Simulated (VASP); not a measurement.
# Cl: results and run times by method

The system is a crystal of composition Cl. A relaxation of cell and atoms at the r²SCAN level (4 atoms, 6×6×2 k mesh) finished in 29 min in VASP, with 1 MPI rank on an Intel Xeon.

Starting cell: 4 atoms, space group P6_3/mmc, edges of 3.733, 3.733 and 10.166 Å, angles of 90°, 90° and 120°, 30.66 Å³ per atom. Relaxations of cell and atoms, computed with VASP 6.6.1. Settings: plane waves to 600 eV with PAW (Cl); a 6×6×2 k mesh; no spin polarisation.
- PBEsol: 75 s with 1 MPI rank on an Intel Xeon 6975P-C (Granite Rapids); relaxed volume 42.55 Å³/atom, no gap
- r²SCAN: 29 min with 1 MPI rank on an Intel Xeon; relaxed volume 31.24 Å³/atom, no gap

No ratio is drawn from the two times, since the runs differ in hardware. The cell relaxes to 31.24 Å³ per atom with r²SCAN, against 42.55 with PBEsol. The time of r²SCAN includes a first step with PBE, which took 25 s.

Each step of the r²SCAN run was launched with `mpirun -np 1 vasp_std > vasp.out`.

Times are wall-clock times, each measured once on a shared host, where other jobs can slow it. Results belong to these settings; their convergence is not shown here.
